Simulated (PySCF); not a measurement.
What ωB97X and PBE0 cost for C4H4FNS

C4H4FNS (SMILES FCc1cscn1) has 11 atoms, and is taken here as neutral and with spin multiplicity 1. An NMR calculation at the PBE0/aug-cc-pVDZ level (201 basis functions) finished in 21 s in PySCF, on 1 thread of an Arm Neoverse V2.

Neighbour distances include: C–S 1.72 to 1.73 Å, C–F 1.37 Å, C–N 1.28 to 1.36 Å, C–C 1.36 to 1.49 Å. NMR calculations, run with PySCF 2.14.0 (with in-house routines). Settings: density fitting. Each one ran with 1 thread of an Arm Neoverse V2.

Method  Basis                        Mean C shielding (ppm)  Mean H shielding (ppm)  HOMO–LUMO gap (eV)  Wall time
PBE0    aug-cc-pVDZ (201 functions)  71.5                    24.71                   6.35                21 s
ωB97X   3-21G (75 functions)         96.6                    26.33                   11.08               6.6 s

No cost ratio is given, since the runs differ in settings.

Times are wall-clock times, each measured once on a shared host, where other jobs can slow it. The results hold for the settings shown, and need not be converged.
